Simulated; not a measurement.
# W17GeSe36 at 3 levels of theory: results, times and hardware

The system is a supercell of composition W17GeSe36 with a charge of −1 per cell. A run at the HSE06 level (54 atoms, 1×1×1 shifted k mesh) took 2.2 min, on one NVIDIA H100 GPU and 2 threads of an AMD EPYC 7R13 (Zen 3), building on an earlier run.

Cell: 54 atoms, edges of 9.750, 9.750 and 12.826 Å, angles of 90°, 90° and 120°, 19.55 Å³ per atom. Single points with forces, run with an electronic-structure code. Settings: a 1×1×1 shifted k mesh; spin-polarised; total moment held. Each one ran with one NVIDIA H100 GPU and 2 threads of an AMD EPYC 7R13 (Zen 3).
- PBE (plane waves to 550 eV with PAW (an earlier set)): 12 s; gap 0.23 eV, largest force 0.031 eV/Å, net moment 1.00 μB
- r²SCAN (plane waves to 500 eV with PAW (an earlier set)): 17 s; gap 0.40 eV, largest force 0.442 eV/Å, net moment 1.00 μB
- HSE06 (plane waves to 420 eV with PAW (an earlier set); started from an earlier run; also populations, field gradients and analysis of states): 2.2 min; largest force 0.620 eV/Å

No ratio to PBE is drawn for r²SCAN or HSE06, since the runs differ in settings. At one k point in this cell, the results of HSE06 may be off.

Times are wall-clock times, each measured once on a shared host, where other jobs can slow it. Other jobs may have used the GPU too. The program was a development build of December 2026, and later builds may differ in speed. With spin, its times can include a search for a lower state. Gaps lie between the cell's highest filled and lowest empty level on the k mesh. The 1×1×1 mesh is coarse, and a denser one would cost more. Results belong to these settings; their convergence is not shown here.
